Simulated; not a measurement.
# What HF and r²SCAN cost for CH5FSi3

CH5FSi3 has 10 atoms, and is taken here as neutral and with spin multiplicity 1. A run at the r²SCAN-D4/def2-SVP level (107 basis functions) took 2.2 s, on 2 threads of an Arm Neoverse V1. Every run below took under ten seconds.

Neighbour distances include: Si–Si 2.28 Å, Si–F 1.64 Å, Si–C 1.77 to 1.88 Å, Si–H 1.46 to 1.48 Å. Single points, computed with an electronic-structure code. Each one ran with 2 threads of an Arm Neoverse V1.
- r²SCAN-D4 (def2-SVP, 107 functions; no search from other starts): 2.2 s; energy −1008.83806 hartree
- HF (STO-3G, 42 functions): 0.18 s; energy −995.01093 hartree

No cost ratio is given, since the runs differ in settings.

The r²SCAN-D4/def2-SVP run was launched with `dft run input.yaml --threads 2 --pin off --max-ram 4350MiB --events-out events.jsonl --progress --plain --runs-dir runs`.

Times are wall-clock times, each measured once on a shared host, where other jobs can slow it. The times of the program are those of a development build of December 2026. Unless noted, its times include a search for a lower state from other starts. The results hold for the settings shown, and need not be converged.
